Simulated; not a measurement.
# How long does MP2 take for C4H12F6NSb?

C4H12F6NSb (SMILES C[N+](C)(C)C.[F][Sb-]([F])([F])([F])([F])[F]) has 24 atoms, and is taken here as neutral and with spin multiplicity 1. A run at the MP2/def2-SVP level (240 basis functions) took 10 s, on 4 threads of an Arm Neoverse V2, building on an earlier run. Every run below took under a minute.

Neighbour distances: Sb–F 1.93 to 1.98 Å, C–N 1.50 to 1.51 Å, C–H 1.10 to 1.11 Å. No bond of normal length joins C4H12N and SbF6, which come within 2.14 Å. Single points, run with an electronic-structure code. Settings: no search from other starts. Each one ran with 4 threads of an Arm Neoverse V2.

| Method | Basis | Energy (hartree) | Correlation energy (hartree) | HOMO–LUMO gap (eV) | Dipole (D) | Wall time | Notes |
| --- | --- | --- | --- | --- | --- | --- | --- |
| PBE-D4 | def2-TZVP (463 functions) | −1053.36538 | – | 5.12 | – | 12 s | core potential; started from an earlier run |
| revPBE-D4 | def2-TZVP (463 functions) | −1054.02865 | – | 5.17 | – | 12 s | core potential; started from an earlier run |
| r²SCAN-D4 | def2-TZVP (463 functions) | −1053.93927 | – | 5.87 | 15.62 | 26 s | core potential; started from an earlier run; also forces |
| HF | STO-3G (94 functions) | −7049.73434 | – | 17.51 | – | 1.4 s |  |
| PBE0-D4 | def2-TZVP (463 functions) | −1053.38605 | – | 8.24 | – | 27 s | core potential; started from an earlier run |
| MP2 | def2-SVP (240 functions) | −1050.27049 | −2.05100 | – | – | 10 s | 15 frozen orbitals; core potential; started from an earlier run |

No ratio to PBE-D4/def2-TZVP is drawn for r²SCAN-D4/def2-TZVP, PBE0-D4/def2-TZVP or MP2/def2-SVP, because of different settings or a start from an earlier run.

The MP2/def2-SVP run was launched with `dft run in.yaml --threads 4 --pin off --events-out ev --progress --plain --max-ram 6963MiB`.

Times are wall-clock times, each measured once on a shared host, where other jobs can slow it. The times of the program are those of a development build of December 2026. The results hold for the settings shown, and need not be converged.
